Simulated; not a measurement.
# Be32NS31: results and run times by method

The system is a supercell of composition Be32NS31 with a charge of +1 per cell. A run at the HSE06 level (64 atoms, 1×1×1 shifted k mesh) took 14 s, on one NVIDIA GB200 GPU and 8 threads of an Arm Neoverse V2. Every run below took under a minute.

Cell: 64 atoms, edges of 9.676 Å, angles of 90°, 14.15 Å³ per atom. Single point with forces, populations and analysis of states, computed with an electronic-structure code. Settings: plane waves to 420 eV with PAW; a 1×1×1 shifted k mesh; spin-polarised; symmetry off. HSE06 took 14 s on one NVIDIA GB200 GPU and 8 threads of an Arm Neoverse V2. Result: gap 0.35 eV, largest force 0.145 eV/Å, net moment 2.00 μB.

At one k point in this cell, the results of HSE06 may be off.

Starting cell: 64 atoms, edges of 9.676 Å, angles of 90°, 14.15 Å³ per atom. Its atoms' positions may differ from those above. Relaxation of the atoms, run with an electronic-structure code. Further output: populations. Settings: plane waves to 420 eV with PAW; a 1×1×1 shifted k mesh; spin-polarised; symmetry off. PBEsol took 5.5 s on one NVIDIA GB200 GPU and 8 threads of an Arm Neoverse V2. Result: gap 0.07 eV, net moment 1.88 μB.

The HSE06 run was launched with `dft run in.yaml --threads 8 --pin off --max-ram 118750MiB --runs-dir r --events-out ev --progress --plain --backend cuda --devices 0, --max-vram 170GiB`.

Times are wall-clock times, each measured once on a host shared with other jobs, which makes it rough. Other jobs may have used the GPU too. The times of the program are those of a development build of December 2026. With spin, its times can include a search for a lower state. Gaps lie between the cell's highest filled and lowest empty level on the k mesh. Results belong to these settings; their convergence is not shown here.
